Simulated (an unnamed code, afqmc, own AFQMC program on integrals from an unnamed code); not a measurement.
How long does CCSD(T) take for AlCl?

AlCl has 2 atoms, and is taken here with a charge of −1 and with spin multiplicity 2. A run at the CCSD(T)/def2-QZVPPD level (155 basis functions) needed 2.1 min in the unnamed code, on 1 thread of an Arm Neoverse V1.

Neighbour distances: Al–Cl 2.30 Å. Single points, computed with the unnamed code.

Method          Basis                        Energy (hartree)  Correlation energy (hartree)  Wall time  Hardware                                            Notes
LDA             aug-cc-pVDZ (54 functions)   −700.15692        –                             2.5 s      1 thread, Arm Neoverse V1                           unrestricted
PBE             aug-cc-pVDZ (54 functions)   −702.37672        –                             4.2 s      1 thread, Arm Neoverse V1                           unrestricted
r²SCAN          aug-cc-pVDZ (54 functions)   −702.64023        –                             11 s       1 thread, Arm Neoverse V1                           unrestricted
HF              aug-cc-pVDZ (54 functions)   −701.48548        –                             2.3 s      1 thread, Arm Neoverse V1                           unrestricted
B3LYP           aug-cc-pVDZ (54 functions)   −702.73809        –                             5.5 s      1 thread, Arm Neoverse V1                           unrestricted
PBE0            aug-cc-pVDZ (54 functions)   −702.43620        –                             5.5 s      1 thread, Arm Neoverse V1                           unrestricted
ωB97M-V         aug-cc-pVDZ (54 functions)   −702.66422        –                             11 s       1 thread, Arm Neoverse V1                           unrestricted
B2PLYP          aug-cc-pVDZ (54 functions)   −702.43882        –                             4.0 s      1 thread, Arm Neoverse V1                           10 frozen orbitals; unrestricted
RPA@PBE         aug-cc-pVDZ (54 functions)   −701.81807        −0.34684                      7.0 s      1 thread, Arm Neoverse V1                           10 frozen orbitals; unrestricted
SC-NEVPT2(3,5)  def2-SVP (36 functions)      −701.41130        –                             1.4 s      1 thread, Arm Neoverse V1                           frozen core; restricted open-shell
CCSD(T)         aug-cc-pVDZ (54 functions)   −701.71613        −0.23065                      10 s       1 thread, Arm Neoverse V1                           10 frozen orbitals; unrestricted
CCSD(T)         aug-cc-pVTZ (100 functions)  −701.79979        −0.29448                      23 s       1 × NVIDIA H100 + 2 threads, AMD EPYC 7R13 (Zen 3)  10 frozen orbitals; unrestricted; also forces
CCSD(T)         def2-QZVPPD (155 functions)  −701.82443        −0.31493                      2.1 min    1 thread, Arm Neoverse V1                           10 frozen orbitals; unrestricted
CCSDT(Q)        aug-cc-pVDZ (54 functions)   −701.71753        −0.23205                      61 s       1 thread, Arm Neoverse V1                           10 frozen orbitals; unrestricted

No ratio to PBE/aug-cc-pVDZ is drawn for the higher levels, because of different hardware or settings or searches for a lower state. The highest filled level lies above zero in at least one run, where the extra charge is then held only by the finite basis. CCSDT(Q)/aug-cc-pVDZ lies 1.40 millihartree below CCSD(T)/aug-cc-pVDZ. A busy host probably lengthened the run of CCSD(T)/aug-cc-pVTZ.

The geometry is the same as above. Single point, computed with afqmc (an in-house AFQMC program). Settings: aug-cc-pVDZ (54 functions); restricted open-shell; 11 correlated electrons; integrals made beforehand. AFQMC/CISD (phaseless, with the CISD trial state; statistical error 0.44 millihartree) result: energy −701.71656 hartree.

The CCSD(T)/def2-QZVPPD run was launched with:
    dft run in.yaml --threads 1 --pin off --events-out ev --progress --plain --max-ram 1843MiB

Each time is the wall time of a single run on a shared host, where other jobs can slow it. Other jobs may have used the GPU too. The times of the unnamed code are those of a development build of December 2026. Unless noted, its times include a search for a lower state from other starts. The results hold for the settings shown, and need not be converged.
